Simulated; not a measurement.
# The cost of calculations on B12P11O

The system is a supercell of composition B12P11O with a charge of −1 per cell. A run at the HSE06 level (24 atoms, 1×1×1 shifted k mesh) needed 7.8 s, on one NVIDIA H100 GPU and 4 threads of an AMD EPYC 7R13 (Zen 3).

Cell: 24 atoms, edges of 6.393, 6.393 and 9.589 Å, angles of 60°, 11.54 Å³ per atom. Single points with forces, populations and analysis of states, computed with an electronic-structure code. Settings: a 1×1×1 shifted k mesh; no spin polarisation; symmetry off.
- r²SCAN (plane waves to 500 eV with PAW): 6.8 s on 4 threads of an AMD EPYC 7R13 (Zen 3); gap 2.06 eV, largest force 0.198 eV/Å
- HSE06 (plane waves to 420 eV with PAW): 7.8 s on one NVIDIA H100 GPU and 4 threads of an AMD EPYC 7R13 (Zen 3); gap 2.78 eV, largest force 0.175 eV/Å

No cost ratio is given, since the runs differ in hardware and settings. At one k point in this cell, the results of HSE06 may be off.

The HSE06 run was launched with `dft run in.yaml --threads 4 --pin off --max-ram 61750MiB --runs-dir r --events-out ev --progress --plain --backend cuda --devices 0, --max-vram 37GiB`.

Times are wall-clock times, each measured once on a host shared with other jobs, which makes it rough. Other jobs may have used the GPU too. The times of the program are those of a development build of December 2026. Gaps lie between the cell's highest filled and lowest empty level on the k mesh. The 1×1×1 mesh is coarse, and a denser one would cost more. Results belong to these settings; their convergence is not shown here.
